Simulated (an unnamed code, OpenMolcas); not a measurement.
# C5H8O at 3 levels of theory: results, times and hardware

C5H8O (SMILES CC(=O)C1CC1) has 14 atoms, and is taken here as neutral and with spin multiplicity 3, which need not be its ground state. A run at the B3LYP/6-31G* level (106 basis functions) needed 9.9 s in the unnamed code, on 1 thread of an AMD EPYC 9R45 (Zen 5).

Neighbour distances: C–O 1.21 Å, C–C 1.48 to 1.51 Å, C–H 1.08 to 1.09 Å. Single points, computed with the unnamed code. Settings: unrestricted. Each run used 1 thread of an AMD EPYC 9R45 (Zen 5).
- HF (3-21G, 70 functions): 1.8 s; energy −267.20983 hartree
- B3LYP (6-31G*, 106 functions): 9.9 s; energy −270.39310 hartree

No ratio is drawn from the two times, since the runs differ in settings.

Neighbour distances: C–O 1.21 Å, C–C 1.48 to 1.51 Å, C–H 1.08 to 1.09 Å. Single point, computed with OpenMolcas 26.06. Settings: ANO-XS-VDZP (124 functions); unrestricted; DKH2. RGE2 result: energy −269.33926 hartree, dipole 1.75 D.

The B3LYP/6-31G* run was launched with `dft run molecule.yaml --threads 1 --pin off --max-ram 3480MiB --events-out events.jsonl --progress --plain --runs-dir runs`.

Times are wall-clock times, each measured once on a shared host, where other jobs can slow it. The unnamed code was a development build of December 2026, and later builds may differ in speed. Unless noted, its times include a search for a lower state from other starts. Results belong to these settings; their convergence is not shown here.
